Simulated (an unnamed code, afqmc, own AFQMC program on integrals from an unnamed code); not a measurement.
# How long does CCSD(T) take for BGeH3?

BGeH3 has 5 atoms, and is taken here as neutral and with spin multiplicity 5, which need not be its ground state. A run at the CCSD(T)/def2-QZVPP level (236 basis functions) took 11 s in the unnamed code, on one NVIDIA H100 GPU and 1 thread of an AMD EPYC 7R13 (Zen 3).

Neighbour distances: B–Ge 1.95 Å, Ge–H 1.53 to 1.54 Å, B–H 1.19 Å. Single points, computed with the unnamed code.

| Method | Basis | Energy (hartree) | Correlation energy (hartree) | Wall time | Hardware | Notes |
| --- | --- | --- | --- | --- | --- | --- |
| PBE | cc-pVDZ (56 functions) | −2102.92446 | – | 4.7 s | 1 thread, Arm Neoverse V2 | unrestricted |
| B97M-V | cc-pVDZ (56 functions) | −2102.90049 | – | 15 s | 1 thread, Arm Neoverse V2 | unrestricted |
| r²SCAN | cc-pVDZ (56 functions) | −2103.26515 | – | 5.5 s | 1 thread, Arm Neoverse V2 | unrestricted |
| HF | cc-pVDZ (56 functions) | −2101.46114 | – | 0.87 s | 1 thread, Arm Neoverse V2 | unrestricted |
| B3LYP | cc-pVDZ (56 functions) | −2103.33052 | – | 2.2 s | 1 thread, Arm Neoverse V2 | unrestricted |
| PBE0 | cc-pVDZ (56 functions) | −2102.98622 | – | 2.4 s | 1 thread, Arm Neoverse V2 | unrestricted |
| ωB97M-V | cc-pVDZ (56 functions) | −2103.13106 | – | 9.0 s | 1 thread, Arm Neoverse V2 | unrestricted |
| B2PLYP | cc-pVDZ (56 functions) | −2102.81778 | – | 2.4 s | 1 thread, Arm Neoverse V2 | 15 frozen orbitals; unrestricted |
| MP2 | cc-pVDZ (56 functions) | −2101.59425 | −0.13641 | 2.0 s | 1 thread, Arm Neoverse V2 | 15 frozen orbitals; restricted open-shell; also forces |
| RPA@PBE | cc-pVDZ (56 functions) | −2101.73916 | −0.30949 | 7.0 s | 1 thread, Arm Neoverse V2 | 15 frozen orbitals; unrestricted |
| CCSD | cc-pVDZ (56 functions) | −2101.65238 | −0.19124 | 4.4 s | 1 thread, Arm Neoverse V2 | 10 frozen orbitals; unrestricted |
| CCSD(T) | cc-pVDZ (56 functions) | −2101.63780 | −0.17666 | 3.4 s | 1 thread, Arm Neoverse V2 | 15 frozen orbitals; unrestricted |
| CCSD(T) | def2-QZVPP (236 functions) | −2101.76504 | −0.21801 | 11 s | 1 × NVIDIA H100 + 1 thread, AMD EPYC 7R13 (Zen 3) | 15 frozen orbitals; unrestricted |
| CCSDT(Q) | cc-pVDZ (56 functions) | −2101.63932 | −0.17818 | 21 s | 1 thread, Arm Neoverse V2 | 15 frozen orbitals; unrestricted |

No ratio to PBE/cc-pVDZ is drawn for the higher levels, because of different hardware or settings or searches for a lower state. CCSDT(Q)/cc-pVDZ lies 1.52 millihartree below CCSD(T)/cc-pVDZ.

The geometry is the same as above. Single point, run with afqmc (an in-house AFQMC program). Settings: cc-pVDZ (56 functions); unrestricted; 10 correlated electrons; integrals made beforehand. AFQMC/CISD (phaseless, with the CISD trial state; statistical error 0.11 millihartree) result: energy −2101.63860 hartree.

The CCSD(T)/def2-QZVPP run was launched with `dft run in.yaml --threads 1 --pin off --events-out ev --progress --plain --max-ram 16896MiB --backend cuda --devices 0, --max-vram 18GiB`.

Times are wall-clock times, each measured once on a host shared with other jobs, which makes it rough. Other jobs may have used the GPU too. The unnamed code was a development build of December 2026, and later builds may differ in speed. Unless noted, its times include a search for a lower state from other starts. The results hold for the settings shown, and need not be converged.
